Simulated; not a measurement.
# Timings for Sr2S3: PBE, MP2 and more

Sr2S3 has 5 atoms, and is taken here as neutral and with spin multiplicity 5, which need not be its ground state. A run at the MP2/def2-TZVP level (177 basis functions) finished in 4.8 s, on 4 threads of an Arm Neoverse V2, building on an earlier run. Every run below took under a minute.

Neighbour distances: Sr–Sr 4.50 Å, Sr–S 2.85 Å. Single points, run with an electronic-structure code. Settings: unrestricted; no search from other starts. Each run used 4 threads of an Arm Neoverse V2.

| Method | Basis | Energy (hartree) | Correlation energy (hartree) | Wall time | Notes |
| --- | --- | --- | --- | --- | --- |
| BLYP-D4 | def2-TZVP (177 functions) | −1256.09410 | – | 4.2 s | core potential; started from an earlier run |
| PBE-D4 | def2-TZVP (177 functions) | −1255.64176 | – | 3.9 s | core potential; started from an earlier run |
| r²SCAN-D4 | def2-TZVP (177 functions) | −1256.09170 | – | 11 s | core potential; started from an earlier run |
| HF | STO-3G (71 functions) | −7377.75920 | – | 2.8 s |  |
| PBE0-D4 | def2-TZVP (177 functions) | −1255.70621 | – | 7.5 s | core potential; started from an earlier run |
| ωB97X-V | def2-TZVP (177 functions) | −1255.88508 | – | 50 s | core potential; started from an earlier run |
| MP2 | def2-TZVP (177 functions) | −1254.23007 | −0.78062 | 4.8 s | 15 frozen orbitals; core potential; started from an earlier run |

No ratio to PBE-D4/def2-TZVP is drawn for the higher levels, because of a start from an earlier run.

The MP2/def2-TZVP run was launched with `dft run in.yaml --threads 4 --pin off --events-out ev --progress --plain --max-ram 4787MiB`.

Times are wall-clock times, each measured once on a host shared with other jobs, which makes it rough. The program was a development build of December 2026, and later builds may differ in speed. The results hold for the settings shown, and need not be converged.
